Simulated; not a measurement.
# What PBE and CCSD(T) cost for CH3BSi

CH3BSi has 6 atoms, and is taken here as neutral and with spin multiplicity 1. A run at the CCSD(T)/def2-TZVPP level (146 basis functions) needed 7.5 s, on 2 threads of an Arm Neoverse V1. Every run below took under ten seconds.

Neighbour distances include: Si–C 1.73 Å, B–Si 1.89 Å, B–C 1.48 Å, Si–H 1.49 Å. Single points, computed with an electronic-structure code. Settings: def2-TZVPP (146 functions). Each one ran with 2 threads of an Arm Neoverse V1.

| Method | Energy (hartree) | Correlation energy (hartree) | HOMO–LUMO gap (eV) | Wall time | Notes |
| --- | --- | --- | --- | --- | --- |
| PBE-D4 | −353.94492 | – | – | 1.1 s |  |
| r²SCAN-D4 | −354.11689 | – | – | 2.1 s |  |
| B3LYP-D4 | −354.21831 | – | – | 1.4 s |  |
| PBE0-D4 | −353.97966 | – | 5.56 | 1.4 s |  |
| ωB97M-V | −354.13060 | – | – | 4.7 s |  |
| CCSD(T) | −353.57673 | −0.41904 | – | 7.5 s | 7 frozen orbitals |

On like hardware and at like settings, r²SCAN-D4 took about 1.8 times as long as PBE-D4, ωB97M-V about 4.1 times and CCSD(T) about 6.5 times.

The CCSD(T) run was launched with `dft run in.yaml --threads 2 --pin off --events-out ev --progress --plain --max-ram 4352MiB`.

Times are wall-clock times, each measured once on a host shared with other jobs, which makes it rough. The times of the program are those of a development build of December 2026. Unless noted, its times include a search for a lower state from other starts. The results hold for the settings shown, and need not be converged.
